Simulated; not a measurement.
# The cost of calculations on CH2FS

CH2FS (SMILES FC[S-]) has 5 atoms, and is taken here with a charge of −1 and with spin multiplicity 3, which need not be its ground state. A run at the PBE0/def2-TZVPD level (141 basis functions) needed 27 s, on 2 threads of an Arm Neoverse V1. Every run below took under a minute.

Neighbour distances: C–S 1.78 Å, C–F 1.46 Å, C–H 1.10 Å. Single point, run with an electronic-structure code. Settings: def2-TZVPD (141 functions); unrestricted. PBE0 took 27 s on 2 threads of an Arm Neoverse V1. Result: energy −537.04026 hartree.

Another geometry was used too. Neighbour distances: C–S 1.76 Å, C–F 1.42 Å, C–H 1.10 Å. Single point, run with an electronic-structure code. Settings: def2-SVPD (86 functions); unrestricted; no search from other starts. r²SCAN-D4 took 3.0 s on 2 threads of an Arm Neoverse V1. Result: energy −536.92394 hartree.

The PBE0/def2-TZVPD run was launched with `dft run input.yaml --threads 2 --pin off --max-ram 4350MiB --events-out events.jsonl --progress --plain --runs-dir runs`.

Each time is the wall time of a single run on a host shared with other jobs, which makes it rough. The program was a development build of December 2026, and later builds may differ in speed. Unless noted, its times include a search for a lower state from other starts. Results belong to these settings; their convergence is not shown here.
